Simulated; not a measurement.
# What PBE and MP2 cost for SiPH4F

SiPH4F (SMILES FP[SiH3]) has 7 atoms, and is taken here as neutral and with spin multiplicity 1. A run at the MP2/aug-cc-pVDZ level (113 basis functions) finished in 26 s, on 1 thread of an Arm Neoverse N1. Every run below took under a minute.

Neighbour distances: Si–P 2.26 Å, P–F 1.64 Å, P–H 1.40 Å, Si–H 1.46 Å. Single points with forces, run with an electronic-structure code. Each run used 1 thread of an Arm Neoverse N1.

| Method | Basis | Energy (hartree) | Correlation energy (hartree) | HOMO–LUMO gap (eV) | Dipole (D) | Wall time | Notes |
| --- | --- | --- | --- | --- | --- | --- | --- |
| PBE | 3-21G (43 functions) | −728.79977 | – | 4.47 | 1.55 | 5.1 s |  |
| HF | def2-SVP (70 functions) | −731.15577 | – | 13.22 | 2.13 | 3.6 s |  |
| B3LYP | 6-31G* (61 functions) | −733.08776 | – | 6.02 | 1.63 | 9.9 s |  |
| PBE0 | def2-SVP (70 functions) | −732.45713 | – | 6.61 | 1.70 | 10 s |  |
| MP2 | aug-cc-pVDZ (113 functions) | −731.89449 | −0.43879 | – | – | 26 s | 11 frozen orbitals |
| CCSD(T) | 6-31G (43 functions) | −731.53880 | −0.26583 | – | – | 7.2 s | 11 frozen orbitals |

With matching settings and hardware, PBE0/def2-SVP took about 2.8 times as long as HF/def2-SVP. No ratio to HF/def2-SVP is drawn for B3LYP/6-31G*, MP2/aug-cc-pVDZ or CCSD(T)/6-31G, since the runs differ in settings.

The MP2/aug-cc-pVDZ run was launched with `dft run in.yaml --threads 1 --pin off --max-ram 2610MiB --events-out events.jsonl --progress --plain --runs-dir runs`.

Times are wall-clock times, each measured once on a host shared with other jobs, which makes it rough. The program was a development build of December 2026, and later builds may differ in speed. Unless noted, its times include a search for a lower state from other starts. The results hold for the settings shown, and need not be converged.
